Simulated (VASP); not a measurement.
# Zr: results and run times by method

The system is a crystal of composition Zr. A relaxation of cell and atoms at the r²SCAN level (2 atoms, 20×20×20 k mesh) needed 35 min in VASP, with 4 MPI ranks on an Intel Xeon Platinum 8488C (Sapphire Rapids).

Starting cell: 2 atoms, space group I4_1/amd, edges of 4.254 Å, angles of 97.4°, 97.4° and 137.8°, 24.12 Å³ per atom. Relaxations of cell and atoms, run with VASP 6.6.1. Settings: a 20×20×20 k mesh; no spin polarisation.

| Method | Basis | Relaxed volume (Å³/atom) | Gap (eV) | Wall time | Hardware |
| --- | --- | --- | --- | --- | --- |
| PBE | PAW (Zr_sv), 500 eV | 23.58 | none | 3.4 min | 8 MPI ranks, AMD EPYC 7R13 (Zen 3) |
| r²SCAN | PAW (Zr_sv), 600 eV | 23.38 | none | 35 min | 4 MPI ranks, Intel Xeon Platinum 8488C (Sapphire Rapids) |

No cost ratio is given, since the runs differ in hardware and settings. The time of r²SCAN includes a first step with PBE, which took 1.9 min.

Each step of the r²SCAN run was launched with `mpirun -np 4 vasp_std > vasp.out`.

Times are wall-clock times, each measured once on a host shared with other jobs, which makes it rough. Results belong to these settings; their convergence is not shown here.
